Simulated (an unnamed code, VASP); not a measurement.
# What r²SCAN cost for Mg2NCl

The system is a crystal of composition Mg2NCl. A relaxation of cell and atoms at the r²SCAN+rVV10 level (4 atoms, 12×12×4 k mesh) needed 45 s in the unnamed code, on 2 threads of an Intel Xeon Platinum 8488C (Sapphire Rapids).

Starting cell: 4 atoms, space group P3m1, edges of 3.530, 3.530 and 6.680 Å, angles of 90°, 90° and 120°, 18.02 Å³ per atom. Relaxation of cell and atoms, computed with the unnamed code. Further output: fields on a grid. Settings: plane waves to 500 eV with PAW; a 12×12×4 k mesh; no spin polarisation. r²SCAN+rVV10 took 45 s on 2 threads of an Intel Xeon Platinum 8488C (Sapphire Rapids). Result: relaxed volume 17.77 Å³/atom, gap 1.02 eV.

The cell is the same as at the start above. Single point with forces and stress, computed with VASP 6.6.1. Settings: plane waves to 600 eV with PAW (Cl, Mg, N); a 9×9×4 k mesh; no spin polarisation; PBEsol. Result: gap 0.51 eV, pressure −0.1 GPa, largest force 0.036 eV/Å.

The r²SCAN+rVV10 run was launched with `dft run input.yaml --threads 2 --pin off --max-ram 2211MiB --backend cpu --events-out ev --progress --plain --runs-dir out`.

Times are wall-clock times, each measured once on a shared host, where other jobs can slow it. The unnamed code was a development build of December 2026, and later builds may differ in speed. Gaps are read on the k mesh, which can miss the band edges. Results belong to these settings; their convergence is not shown here.
